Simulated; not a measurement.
The cost of calculations on YCu2

The system is a periodic cell of composition YCu2. A relaxation of cell and atoms at the r²SCAN level (12 atoms, 8×8×6 k mesh) needed 25 min, on 1 thread of an Arm Neoverse V2.

Starting cell: 12 atoms, edges of 5.272, 5.272 and 8.407 Å, angles of 90°, 90° and 119.8°, 16.91 Å³ per atom. Relaxations of cell and atoms, run with an electronic-structure code. Settings: an 8×8×6 k mesh; no spin polarisation.

Method  Basis        Relaxed volume (Å³/atom)  Gap (eV)  Wall time  Hardware                                             Notes
PBE     PAW, 420 eV  17.14                     none      15 min     1 thread, Intel Xeon Platinum 8259CL (Cascade Lake)  also fields on a grid
r²SCAN  PAW, 500 eV  16.69                     none      25 min     1 thread, Arm Neoverse V2

No ratio is drawn from the two times, since the runs differ in hardware and settings.

The r²SCAN run was launched with:
    dft run input.yaml --threads 1 --pin off --max-ram 3072MiB --backend cpu --events-out ev --progress --plain --runs-dir out

Each time is the wall time of a single run on a host shared with other jobs, which makes it rough. The program was a development build of December 2026, and later builds may differ in speed. The results hold for the settings shown, and need not be converged.
